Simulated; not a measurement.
# What PBE and CCSD(T) cost for CH5GaN2

CH5GaN2 has 9 atoms, and is taken here with a charge of +1 and with spin multiplicity 2. A run at the CCSD(T)/def2-TZVPP level (211 basis functions) took 14 s, on one NVIDIA H100 GPU and 2 threads of an AMD EPYC 7R13 (Zen 3).

Neighbour distances include: Ga–N 1.81 Å, Ga–C 1.99 Å, C–N 1.27 Å, Ga–H 1.56 Å. Single points, computed with an electronic-structure code. Settings: unrestricted.

| Method | Basis | Energy (hartree) | Correlation energy (hartree) | Wall time | Hardware | Notes |
| --- | --- | --- | --- | --- | --- | --- |
| PBE-D4 | def2-TZVPP (211 functions) | −2074.72832 | – | 10 s | 2 threads, AMD EPYC 7R13 (Zen 3) |  |
| r²SCAN-D4 | def2-TZVPP (211 functions) | −2075.09916 | – | 23 s | 2 threads, AMD EPYC 7R13 (Zen 3) |  |
| B3LYP-D4 | def2-TZVPP (211 functions) | −2075.25195 | – | 19 s | 2 threads, AMD EPYC 7R13 (Zen 3) |  |
| PBE0-D4 | def2-TZVPP (211 functions) | −2074.75852 | – | 19 s | 2 threads, AMD EPYC 7R13 (Zen 3) |  |
| ωB97M-V | def2-TZVPP (211 functions) | −2075.01009 | – | 52 s | 2 threads, AMD EPYC 7R13 (Zen 3) |  |
| B2PLYP | def2-TZVPP (211 functions) | −2074.68489 | – | 38 s | 2 threads, AMD EPYC 7R13 (Zen 3) | 12 frozen orbitals |
| MP2 | def2-QZVPP (410 functions) | −2073.75374 | −1.02398 | 20 s | 1 × NVIDIA H100 + 2 threads, AMD EPYC 7R13 (Zen 3) | 12 frozen orbitals |
| CCSD(T) | def2-TZVPP (211 functions) | −2073.48681 | −0.80458 | 14 s | 1 × NVIDIA H100 + 2 threads, AMD EPYC 7R13 (Zen 3) | 12 frozen orbitals |

No ratio to PBE-D4/def2-TZVPP is drawn for the higher levels, because of different hardware or settings or searches for a lower state.

The CCSD(T)/def2-TZVPP run was launched with `dft run in.yaml --threads 2 --pin off --events-out ev --progress --plain --max-ram 32768MiB --backend cuda --devices 0, --max-vram 18GiB`.

Times are wall-clock times, each measured once on a host shared with other jobs, which makes it rough. Other jobs may have used the GPU too. The times of the program are those of a development build of December 2026. Unless noted, its times include a search for a lower state from other starts. The results hold for the settings shown, and need not be converged.
